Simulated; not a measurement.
SiH3SO: results and run times by method

SiH3SO has 6 atoms, and is taken here with a charge of −1 and with spin multiplicity 1. A run at the CCSD(T)/def2-TZVPPD level (190 basis functions) needed 30 s, on 2 threads of an Arm Neoverse V2.

Neighbour distances: Si–S 2.24 Å, Si–O 1.55 Å, S–H 1.34 Å, Si–H 1.51 to 1.52 Å. Single points, run with an electronic-structure code. Settings: def2-TZVPPD (190 functions). Hardware for each run: 2 threads of an Arm Neoverse V2.

Method     Energy (hartree)  Correlation energy (hartree)  HOMO–LUMO gap (eV)  Wall time  Notes
PBE-D4     −764.48580        –                             –                   1.6 s
r²SCAN-D4  −764.79356        –                             –                   3.3 s
B3LYP-D4   −764.93473        –                             –                   2.7 s
PBE0-D4    −764.54084        –                             5.38                2.2 s
ωB97M-V    −764.81358        –                             –                   7.0 s
CCSD(T)    −763.83759        −0.62043                      –                   30 s       11 frozen orbitals

At the same numerical settings on the same kind of machine, r²SCAN-D4 took about 2.0 times as long as PBE-D4, ωB97M-V about 4.2 times and CCSD(T) about 18 times.

The CCSD(T) run was launched with:
    dft run in.yaml --threads 2 --pin off --events-out ev --progress --plain --max-ram 4352MiB

Each time is the wall time of a single run on a shared host, where other jobs can slow it. The times of the program are those of a development build of December 2026. Unless noted, its times include a search for a lower state from other starts. Results belong to these settings; their convergence is not shown here.
